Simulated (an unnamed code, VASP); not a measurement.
# How long does PBE0 take for LuN?

The system is a crystal of composition LuN. A relaxation of cell and atoms at the PBE0 level (2 atoms, 5×5×5 k mesh) needed 35 s in the unnamed code, on one NVIDIA H100 GPU and 2 threads of an AMD EPYC 7R13 (Zen 3).

Cell: 2 atoms, space group Fm-3m, edges of 3.370 Å, angles of 60°, 13.53 Å³ per atom. Single points with forces and stress, run with the unnamed code. Settings: no spin polarisation.

| Method | Basis | k mesh | Gap (eV) | Pressure (GPa) | Wall time | Hardware | Notes |
| --- | --- | --- | --- | --- | --- | --- | --- |
| PBE | all-electron LAPW | 6×6×6 | none | −0.5 | 5.1 s | 1 thread, Arm Neoverse V1 |  |
| r²SCAN | PAW, 500 eV | 10×10×10 | 0.27 | −3.3 | 3.8 s | 2 threads, Intel Xeon Platinum 8488C (Sapphire Rapids) | also bands on a path, fields on a grid and band characters |
| HF | PAW, 420 eV | 5×5×5 | 7.98 | 12.5 | 13 s | 1 × NVIDIA H100 + 2 threads, AMD EPYC 7R13 (Zen 3) |  |
| r²SCAN0 | PAW, 500 eV | 5×5×5 | 2.11 | −2.2 | 12 s | 1 × NVIDIA H100 + 2 threads, AMD EPYC 7R13 (Zen 3) |  |
| r²SCAN50 | PAW, 500 eV | 5×5×5 | 3.80 | −2.0 | 13 s | 1 × NVIDIA H100 + 2 threads, AMD EPYC 7R13 (Zen 3) |  |
| r²SCANh | PAW, 500 eV | 5×5×5 | 1.12 | −2.5 | 15 s | 1 × NVIDIA H100 + 2 threads, AMD EPYC 7R13 (Zen 3) |  |

No ratio to PBE is drawn for the higher levels, since the runs differ in hardware and settings.

The starting cell is the same as above. Relaxations of cell and atoms, computed with the unnamed code. Settings: plane waves to 420 eV with PAW; no spin polarisation.

| Method | k mesh | Relaxed volume (Å³/atom) | Gap (eV) | Wall time | Hardware | Notes |
| --- | --- | --- | --- | --- | --- | --- |
| PBE | 8×8×8 | 13.49 | none | 2.3 s | 2 threads, AMD EPYC 7R13 (Zen 3) | also fields on a grid |
| PBE0 | 5×5×5 | 13.49 | 1.81 | 35 s | 1 × NVIDIA H100 + 2 threads, AMD EPYC 7R13 (Zen 3) |  |

No cost ratio is given, since the runs differ in hardware and settings.

The cell is the same as at the start above. Single points, computed with VASP 6.6.1. Settings: plane waves to 520 eV with PAW (Lu, N); a 6×6×6 k mesh; no spin polarisation.

| Method | Gap (eV) | Pressure (GPa) |
| --- | --- | --- |
| PBE | none | 0.5 |
| r²SCAN | 0.27 | −1.6 |
| PBE0 | 1.60 | 0.3 |

PBE0 gives a gap of 1.60 eV where PBE gives none.

Starting cell: 2 atoms, space group Fm-3m, edges of 3.367 Å, angles of 60°, 13.49 Å³ per atom. Relaxations of cell and atoms, computed with the unnamed code. Settings: no spin polarisation.

| Method | Basis | k mesh | Relaxed volume (Å³/atom) | Gap (eV) | Wall time | Hardware |
| --- | --- | --- | --- | --- | --- | --- |
| PBE-D3(BJ) | PAW, 420 eV | 16×16×16 | 13.17 | none | 74 s | 1 thread, Intel Xeon Platinum 8488C (Sapphire Rapids) |
| r²SCAN | PAW, 500 eV | 20×20×20 | 13.29 | 0.20 | 61 s | 1 thread, Intel Xeon Platinum 8375C (Ice Lake) |

No ratio is drawn from the two times, since the runs differ in hardware and settings.

The r²SCAN (unnamed code, relaxation) run was launched with `dft run input.yaml --threads 1 --pin off --max-ram 2560MiB --backend cpu --events-out ev --progress --plain --runs-dir out`.

Each time is the wall time of a single run on a host shared with other jobs, which makes it rough. Other jobs may have used the GPU too. The unnamed code was a development build of December 2026, and later builds may differ in speed. Gaps are read on the k mesh, which can miss the band edges. Results belong to these settings; their convergence is not shown here.
